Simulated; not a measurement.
# What PBE and HSE06 cost for CaHf7O16

The system is a supercell of composition CaHf7O16 with a charge of −1 per cell. A run at the HSE06 level (24 atoms, 1×1×1 shifted k mesh) finished in 52 s, on one NVIDIA H100 GPU and 2 threads of an AMD EPYC 7R13 (Zen 3), building on an earlier run. Every run below took under a minute.

Cell: 24 atoms, edges of 7.192, 7.352 and 7.330 Å, angles of 58.7°, 60.8° and 60.5°, 11.41 Å³ per atom. Single points with forces, run with an electronic-structure code. Settings: a 1×1×1 shifted k mesh; spin-polarised; total moment held. Hardware for each run: one NVIDIA H100 GPU and 2 threads of an AMD EPYC 7R13 (Zen 3).
- PBE (plane waves to 550 eV with PAW (an earlier set)): 2.7 s; gap 0.12 eV, largest force 0.012 eV/Å, net moment 1.00 μB
- r²SCAN (plane waves to 500 eV with PAW (an earlier set)): 7.5 s; gap 0.20 eV, largest force 0.150 eV/Å, net moment 1.00 μB
- HSE06 (plane waves to 420 eV with PAW (an earlier set); started from an earlier run; also populations, field gradients and analysis of states): 52 s; gap 0.78 eV, largest force 0.692 eV/Å, net moment 1.00 μB

No ratio to PBE is drawn for r²SCAN or HSE06, since the runs differ in settings. At one k point in this cell, the results of HSE06 may be off.

Times are wall-clock times, each measured once on a host shared with other jobs, which makes it rough. Other jobs may have used the GPU too. The program was a development build of December 2026, and later builds may differ in speed. With spin, its times can include a search for a lower state. Gaps lie between the cell's highest filled and lowest empty level on the k mesh. The 1×1×1 mesh is coarse, and a denser one would cost more. The results hold for the settings shown, and need not be converged.
